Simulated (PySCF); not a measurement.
C3H5As at 2 levels of theory: results, times and hardware

C3H5As (SMILES C#CC[AsH2]) has 9 atoms, and is taken here as neutral and with spin multiplicity 1. A run at the G₀W₀@B3LYP/6-31G* level (84 basis functions) needed 20 s in PySCF, on 1 thread of an Arm Neoverse V1.

Neighbour distances: C–As 2.01 Å, C–C 1.20 to 1.44 Å, As–H 1.50 to 1.51 Å, C–H 1.05 to 1.10 Å. Single point, computed with PySCF 2.14.0. Settings: 6-31G* (84 functions). G₀W₀@B3LYP took 20 s on 1 thread of an Arm Neoverse V1. Result: HOMO–LUMO gap 11.75 eV.

The GW gap is that between quasiparticle levels.

Another geometry was used too. Neighbour distances: C–As 2.00 Å, C–C 1.20 to 1.44 Å, As–H 1.50 Å, C–H 1.05 to 1.10 Å. NMR calculation with field gradients and fields on a grid, computed with PySCF 2.14.0 (with in-house routines). Settings: pcSseg-1 (117 functions); density fitting. PBE0 took 12 s on 1 thread of an Arm Neoverse V1. Result: mean C shielding 128.6 ppm, mean H shielding 29.06 ppm, HOMO–LUMO gap 7.21 eV.

The G₀W₀@B3LYP/6-31G* run was launched with:
    OMP_NUM_THREADS=1 python job.py

Times are wall-clock times, each measured once on a shared host, where other jobs can slow it. The results hold for the settings shown, and need not be converged.
